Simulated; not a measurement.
# How long does CCSD(T) take for C3H10BFO3?

C3H10BFO3 has 18 atoms, and is taken here as neutral and with spin multiplicity 1. A run at the CCSD(T)/def2-TZVPP level took 16 s, on one NVIDIA H100 GPU and 2 threads of an AMD EPYC 7R13 (Zen 3).

Neighbour distances include: B–F 1.74 Å, C–O 1.40 to 1.42 Å, B–O 1.37 to 1.52 Å, O–H 1.18 Å. The geometry comes from a search for a transition state. Single points, computed with an electronic-structure code. Settings: def2-TZVPP.

| Method | Energy (hartree) | Dipole (D) | Wall time | Hardware | Notes |
| --- | --- | --- | --- | --- | --- |
| LDA | −467.35483 | 1.97 | 2.9 s | 8 threads, Intel Xeon Platinum 8259CL (Cascade Lake) | also forces |
| PBE-D4 | −470.46563 | 1.97 | 3.9 s | 8 threads, Intel Xeon Platinum 8259CL (Cascade Lake) | also forces |
| B97M-V | −470.90026 | 2.05 | 10 s | 8 threads, Intel Xeon Platinum 8259CL (Cascade Lake) | also forces |
| r²SCAN-D4 | −470.75922 | 2.02 | 5.5 s | 8 threads, Intel Xeon Platinum 8259CL (Cascade Lake) | also forces |
| B3LYP-D4 | −471.03054 | 2.06 | 6.9 s | 8 threads, Intel Xeon Platinum 8259CL (Cascade Lake) | also forces |
| PBE0-D4 | −470.48765 | 2.06 | 6.8 s | 8 threads, Intel Xeon Platinum 8259CL (Cascade Lake) | also forces |
| ωB97M-V | −470.82617 | 2.06 | 13 s | 8 threads, Intel Xeon Platinum 8259CL (Cascade Lake) | also forces |
| B2PLYP | −470.66003 | – | 8.8 s | 8 threads, Intel Xeon Platinum 8259CL (Cascade Lake) |  |
| MP2 | −470.03391 | – | 7.8 s | 8 threads, Intel Xeon Platinum 8259CL (Cascade Lake) |  |
| CCSD(T) | −470.13886 | – | 16 s | 1 × NVIDIA H100 + 2 threads, AMD EPYC 7R13 (Zen 3) |  |

On like hardware and at like settings, r²SCAN-D4 took about 1.4 times as long as PBE-D4, and ωB97M-V about 3.3 times. No ratio to PBE-D4 is drawn for B2PLYP, MP2 or CCSD(T), since the runs differ in hardware or settings.

The MP2 run was launched with `dft run input.yaml --threads 8 --pin off --max-ram 18432MiB --backend cpu --events-out ev --progress --plain --runs-dir out`.

Each time is the wall time of a single run on a shared host, where other jobs can slow it. Other jobs may have used the GPU too. The times of the program are those of a development build of December 2026. Unless noted, its times include a search for a lower state from other starts. The results hold for the settings shown, and need not be converged.
